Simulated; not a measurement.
# Rh16O at 2 levels of theory: results, times and hardware

The system is a supercell of composition Rh16O. A run at the r²SCAN level (17 atoms, 3×3×3 k mesh) needed 5.5 s, on one NVIDIA H100 GPU and 2 threads of an AMD EPYC 7R13 (Zen 3). Every run below took under a minute.

Cell: 17 atoms, edges of 6.633 Å, angles of 109.5°, 13.22 Å³ per atom. Single points with forces, run with an electronic-structure code. Settings: no spin polarisation. Each run used one NVIDIA H100 GPU and 2 threads of an AMD EPYC 7R13 (Zen 3).

| Method | Basis | k mesh | Gap (eV) | Largest force (eV/Å) | Wall time |
| --- | --- | --- | --- | --- | --- |
| PBE | PAW (an earlier set), 420 eV | 6×6×6 | none | 0.199 | 14 s |
| r²SCAN | PAW (an earlier set), 500 eV | 3×3×3 | none | 0.017 | 5.5 s |

No cost ratio is given, since the runs differ in settings.

Times are wall-clock times, each measured once on a host shared with other jobs, which makes it rough. Other jobs may have used the GPU too. The times of the program are those of a development build of December 2026. Results belong to these settings; their convergence is not shown here.
